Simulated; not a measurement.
What PBE and CCSD(T) cost for CH5BrN

CH5BrN (SMILES CN.[Br-]) has 8 atoms, and is taken here with a charge of −1 and with spin multiplicity 1. A run at the CCSD(T)/def2-TZVPPD level (216 basis functions) needed 24 s, on 4 threads of an Intel Xeon 6975P-C (Granite Rapids). Every run below took under a minute.

Neighbour distances: C–N 1.45 Å, N–H 1.01 to 1.03 Å, C–H 1.09 to 1.10 Å. No bond of normal length joins Br and CH5N, which come within 2.52 Å. Single points, run with an electronic-structure code. Hardware for each run: 4 threads of an Intel Xeon 6975P-C (Granite Rapids).

Method     Basis                        Energy (hartree)  Correlation energy (hartree)  Wall time  Notes
BLYP-D4    def2-TZVPPD (216 functions)  −2670.13633       –                             1.1 s
PBE-D4     def2-TZVPPD (216 functions)  −2669.63588       –                             0.85 s
B97M-V     def2-TZVPPD (216 functions)  −2669.67364       –                             3.1 s
r²SCAN-D4  def2-TZVPPD (216 functions)  −2670.07367       –                             1.5 s
HF         STO-3G (33 functions)        −2638.58274       –                             0.10 s
B3LYP-D4   def2-TZVPPD (216 functions)  −2670.19463       –                             1.2 s
HSE06-D4   def2-TZVPPD (216 functions)  −2669.73501       –                             1.1 s
ωB97M-V    def2-TZVPPD (216 functions)  −2669.95022       –                             3.2 s
B2PLYP     def2-TZVPPD (216 functions)  −2669.68122       –                             2.3 s      11 frozen orbitals
MP2        def2-QZVPPD (389 functions)  −2668.84731       −1.04191                      8.5 s      11 frozen orbitals
CCSD(T)    def2-TZVPPD (216 functions)  −2668.50357       −0.75113                      24 s       11 frozen orbitals

On like hardware and at like settings, ωB97M-V/def2-TZVPPD took about 2.9 times as long as BLYP-D4/def2-TZVPPD, B2PLYP/def2-TZVPPD about 2.1 times and CCSD(T)/def2-TZVPPD about 21 times. No ratio to BLYP-D4/def2-TZVPPD is drawn for MP2/def2-QZVPPD, since the runs differ in settings.

The CCSD(T)/def2-TZVPPD run was launched with:
    dft run in.yaml --threads 4 --pin off --events-out ev --progress --plain --max-ram 9574MiB

Each time is the wall time of a single run on a shared host, where other jobs can slow it. The times of the program are those of a development build of December 2026. Unless noted, its times include a search for a lower state from other starts. Results belong to these settings; their convergence is not shown here.
